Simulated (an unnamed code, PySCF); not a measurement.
# The cost of calculations on C4H7F3OS

C4H7F3OS (SMILES CSC(C)OC(F)(F)F) has 16 atoms, and is taken here as neutral and with spin multiplicity 1. A run at the CCSD(T)/def2-SVP level (165 basis functions) took 83 s in the unnamed code, on 4 threads of an Arm Neoverse V2.

Neighbour distances include: C–S 1.82 Å, C–F 1.33 to 1.35 Å, C–O 1.31 to 1.45 Å, C–C 1.52 Å. TDDFT calculations with polarisability, run with PySCF 2.14.0 (with in-house routines). Settings: def2-SVPD (255 functions); density fitting. Each one ran with 1 thread of an Intel Xeon Platinum 8488C (Sapphire Rapids).

| Method | Lowest singlet excitation (eV) | HOMO–LUMO gap (eV) | Notes |
| --- | --- | --- | --- |
| B97-D | 5.34 | 5.22 | 6 singlets and 5 triplets; Tamm–Dancoff |
| PBE0 | 5.61 | 7.20 | 6 singlets and 2 triplets |

Another geometry was used too. Neighbour distances include: C–S 1.82 Å, C–F 1.34 to 1.36 Å, C–O 1.35 to 1.46 Å, C–C 1.52 Å. Single points, computed with the unnamed code. Hardware for each run: 4 threads of an Arm Neoverse V2.

| Method | Basis | Energy (hartree) | Correlation energy (hartree) | Wall time | Notes |
| --- | --- | --- | --- | --- | --- |
| MP2 | def2-TZVPP (388 functions) | −928.33509 | −1.83210 | 13 s | 13 frozen orbitals |
| CCSD(T) | def2-SVP (165 functions) | −927.24940 | −1.52362 | 83 s | 13 frozen orbitals |

No ratio is drawn from the two times, since the runs differ in settings.

Another geometry was used too. Neighbour distances include: C–S 1.81 to 1.82 Å, C–F 1.33 to 1.35 Å, C–O 1.31 to 1.45 Å, C–C 1.51 Å. Single point, run with the unnamed code. Settings: def2-SVP (165 functions); no search from other starts. r²SCAN-D4 took 2.0 s on 4 threads of an Arm Neoverse V2. Result: energy −928.79359 hartree.

The CCSD(T)/def2-SVP run was launched with `dft run input.yaml --threads 4 --pin off --max-ram 7830MiB --events-out events.jsonl --progress --plain --runs-dir runs`.

Times are wall-clock times, each measured once on a shared host, where other jobs can slow it. The unnamed code was a development build of December 2026, and later builds may differ in speed. Unless noted, its times include a search for a lower state from other starts. The results hold for the settings shown, and need not be converged.
